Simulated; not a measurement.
# How long does r²SCAN take for C4H10AlF?

C4H10AlF has 16 atoms, and is taken here as neutral and with spin multiplicity 1. A run at the r²SCAN-D4/def2-SVP level (138 basis functions) finished in 3.6 s, on 2 threads of an Arm Neoverse V2. Every run below took under ten seconds.

Neighbour distances: Al–F 1.66 Å, C–C 1.34 to 1.49 Å, Al–H 1.54 Å, C–H 1.08 to 1.10 Å. No bond of normal length joins C4H8 and AlH2F, which come within 2.42 Å. Single points, computed with an electronic-structure code. Hardware for each run: 2 threads of an Arm Neoverse V2.

| Method | Basis | Energy (hartree) | HOMO–LUMO gap (eV) | Wall time | Notes |
| --- | --- | --- | --- | --- | --- |
| r²SCAN-D4 | def2-SVP (138 functions) | −500.31975 | 5.07 | 3.6 s | no search from other starts |
| HF | STO-3G (44 functions) | −492.48136 | – | 0.24 s |  |

No cost ratio is given, since the runs differ in settings.

The r²SCAN-D4/def2-SVP run was launched with `dft run input.yaml --threads 2 --pin off --max-ram 6090MiB --events-out events.jsonl --progress --plain --runs-dir runs`.

Each time is the wall time of a single run on a host shared with other jobs, which makes it rough. The times of the program are those of a development build of December 2026. Unless noted, its times include a search for a lower state from other starts. Results belong to these settings; their convergence is not shown here.
